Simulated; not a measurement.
What PBE and CCSD(T) cost for CH7BN2O

CH7BN2O (SMILES CNB(N)O) has 12 atoms, and is taken here as neutral and with spin multiplicity 1. A run at the CCSD(T)/def2-TZVPP level (253 basis functions) took 2.3 min, on 4 threads of an Arm Neoverse V1. Every run below took under five minutes.

Neighbour distances include: C–N 1.44 Å, B–O 1.39 Å, B–N 1.42 Å, O–H 0.96 Å. Single points, computed with an electronic-structure code. Each one ran with 4 threads of an Arm Neoverse V1.

Method     Basis                       Energy (hartree)  Correlation energy (hartree)  HOMO–LUMO gap (eV)  Dipole (D)  Wall time  Notes
PBE-D4     def2-TZVPP (253 functions)  −251.82784        –                             5.01                1.58        2.2 s      also forces
r²SCAN-D4  def2-TZVPP (253 functions)  −251.99611        –                             6.03                1.62        4.0 s      also forces
PBE0-D4    def2-TZVPP (253 functions)  −251.84909        –                             7.21                –           2.3 s
ωB97M-V    def2-TZVPP (253 functions)  −252.03534        –                             10.89               1.65        9.0 s      also forces
ωB97X-V    def2-TZVPP (253 functions)  −252.05684        –                             11.46               –           6.5 s
B2PLYP     def2-TZVPP (253 functions)  −251.93818        –                             –                   –           4.7 s      5 frozen orbitals
MP2        def2-QZVPP (495 functions)  −251.65223        −1.00664                      –                   –           20 s       5 frozen orbitals
CCSD(T)    def2-TZVPP (253 functions)  −251.64022        −1.00717                      –                   –           2.3 min    5 frozen orbitals

At the same numerical settings on the same kind of machine, r²SCAN-D4/def2-TZVPP took about 1.8 times as long as PBE-D4/def2-TZVPP, and ωB97M-V/def2-TZVPP about 4.1 times. No ratio to PBE-D4/def2-TZVPP is drawn for the other higher levels, since the runs differ in settings.

The CCSD(T)/def2-TZVPP run was launched with:
    dft run in.yaml --threads 4 --pin off --events-out ev --progress --plain --max-ram 10444MiB

Times are wall-clock times, each measured once on a shared host, where other jobs can slow it. The program was a development build of December 2026, and later builds may differ in speed. Unless noted, its times include a search for a lower state from other starts. Results belong to these settings; their convergence is not shown here.
